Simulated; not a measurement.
# The cost of calculations on Ir3

Ir3 has 3 atoms, and is taken here with a charge of +1 and with spin multiplicity 5, which need not be its ground state. A run at the PBE-QIDH/def2-TZVP level (120 basis functions) took 80 s, on 4 threads of an Intel Xeon at 2.5 GHz, building on an earlier run. Every run below took under five minutes.

Neighbour distances: Ir–Ir 2.36 to 2.41 Å. Single points, computed with an electronic-structure code. Settings: def2-TZVP (120 functions); unrestricted; core potential; started from an earlier run. Each run used 4 threads of an Intel Xeon at 2.5 GHz.

| Method | Energy (hartree) | Wall time | Notes |
| --- | --- | --- | --- |
| PBE-D4 | −312.87496 | 6.5 s | no search from other starts |
| revPBE-D4 | −312.99819 | 8.0 s | no search from other starts |
| r²SCAN-D4 | −312.85334 | 25 s | no search from other starts |
| PBE0-D4 | −312.66092 | 24 s |  |
| ωB97X-V | −312.52236 | 63 s | no search from other starts |
| PBE-QIDH | −312.12254 | 80 s | no frozen orbitals; no search from other starts |

No ratio to PBE-D4 is drawn for the higher levels, because of different settings or a start from an earlier run. ⟨S²⟩ of the unrestricted determinant reaches 6.25, against 6.00 for a pure spin state.

The PBE-QIDH run was launched with `dft run in.yaml --threads 4 --pin off --events-out ev --progress --plain --max-ram 3916MiB`.

Times are wall-clock times, each measured once on a host shared with other jobs, which makes it rough. The program was a development build of December 2026, and later builds may differ in speed. Unless noted, its times include a search for a lower state from other starts. The results hold for the settings shown, and need not be converged.
